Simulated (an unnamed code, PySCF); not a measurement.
Timings for CH5ClO2Si: PBE, CCSD(T) and more

CH5ClO2Si (SMILES O[SiH](O)CCl) has 10 atoms, and is taken here as neutral and with spin multiplicity 1. A run at the CCSD(T)/def2-TZVPP level (247 basis functions) took 97 s in the unnamed code, on 4 threads of an AMD EPYC 7R13 (Zen 3).

Neighbour distances include: C–Cl 1.79 Å, Si–O 1.63 to 1.64 Å, Si–C 1.88 Å, Si–H 1.48 Å. Single points, computed with the unnamed code. Hardware for each run: 4 threads of an AMD EPYC 7R13 (Zen 3).

Method     Basis                       Energy (hartree)  Correlation energy (hartree)  HOMO–LUMO gap (eV)  Dipole (D)  Wall time  Notes
PBE-D4     def2-TZVPP (247 functions)  −940.92718        –                             5.73                1.53        2.0 s      also forces
r²SCAN-D4  def2-TZVPP (247 functions)  −941.32473        –                             6.39                1.58        3.3 s      also forces
PBE0-D4    def2-TZVPP (247 functions)  −940.99930        –                             8.16                –           2.5 s
ωB97M-V    def2-TZVPP (247 functions)  −941.36903        –                             12.24               1.55        7.5 s      also forces
ωB97X-V    def2-TZVPP (247 functions)  −941.29991        –                             12.71               –           4.9 s
B2PLYP     def2-TZVPP (247 functions)  −941.09465        –                             –                   –           4.4 s      13 frozen orbitals
MP2        def2-QZVPP (461 functions)  −940.23834        −1.04323                      –                   –           15 s       13 frozen orbitals
CCSD(T)    def2-TZVPP (247 functions)  −940.20347        −1.03994                      –                   –           97 s       13 frozen orbitals

With matching settings and hardware, r²SCAN-D4/def2-TZVPP took about 1.7 times as long as PBE-D4/def2-TZVPP, and ωB97M-V/def2-TZVPP about 3.8 times. No ratio to PBE-D4/def2-TZVPP is drawn for the other higher levels, since the runs differ in settings.

Another geometry was used too. Neighbour distances include: C–Cl 1.80 Å, Si–O 1.65 to 1.66 Å, Si–C 1.88 Å, Si–H 1.49 Å. NMR calculations, computed with PySCF 2.14.0 (with in-house routines). Settings: pcSseg-2 (264 functions); density fitting. Hardware for each run: 1 thread of an Arm Neoverse V1.

Method  Mean C shielding (ppm)  Mean H shielding (ppm)  HOMO–LUMO gap (eV)
PBE     144.1                   28.11                   5.77
B3LYP   143.9                   28.37                   7.63

The CCSD(T)/def2-TZVPP run was launched with:
    dft run in.yaml --threads 4 --pin off --events-out ev --progress --plain --max-ram 10444MiB

Each time is the wall time of a single run on a host shared with other jobs, which makes it rough. The times of the unnamed code are those of a development build of December 2026. Unless noted, its times include a search for a lower state from other starts. The results hold for the settings shown, and need not be converged.
